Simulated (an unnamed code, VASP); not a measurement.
# How long does HSE06 take for LiH?

The system is a periodic cell of composition LiH. A run at the HSE06 level (64 atoms, 1×1×1 k mesh) took 6.3 min in VASP, on one NVIDIA H100 GPU and 1 MPI rank on an AMD EPYC 7R13 (Zen 3).

Cell: 64 atoms, space group Fm-3m, edges of 7.948 Å, angles of 90°, 7.84 Å³ per atom. Single points, run with VASP 6.6.1. Settings: a 1×1×1 k mesh; no spin polarisation. Each run used one NVIDIA H100 GPU and 1 MPI rank on an AMD EPYC 7R13 (Zen 3).

| Method | Basis | Gap (eV) | Pressure (GPa) | Wall time | Notes |
| --- | --- | --- | --- | --- | --- |
| r²SCAN | PAW (H, Li_sv), 830 eV | 3.52 | 3.0 | 5.4 min |  |
| HSE06 | PAW (H, Li_sv), 650 eV | 4.07 | 2.3 | 6.3 min | PRECFOCK = Fast |

No cost ratio is given, since the runs differ in settings. The times of r²SCAN and HSE06 include a first step with PBE, which took 84 s and 68 s. A busy host probably lengthened the runs of r²SCAN and HSE06.

Starting cell: 64 atoms, space group Fm-3m, edges of 7.960 Å, angles of 90°, 7.88 Å³ per atom. Relaxation of the atoms and part of the cell, computed with the unnamed code. Further output: populations and fields on a grid. Settings: plane waves to 420 eV with PAW; a 1×1×1 shifted k mesh; no spin polarisation; symmetry off; PBEsol. Result: relaxed volume 7.84 Å³/atom, gap 4.75 eV.

Each step of the HSE06 run was launched with `mpirun -np 1 vasp_gam > vasp.out`.

Times are wall-clock times, each measured once on a host shared with other jobs, which makes it rough. Other jobs may have used the GPU too. The unnamed code was a development build of December 2026. Gaps are read on the k mesh, which can miss the band edges. The 1×1×1 mesh is coarse, and a denser one would cost more. The results hold for the settings shown, and need not be converged.
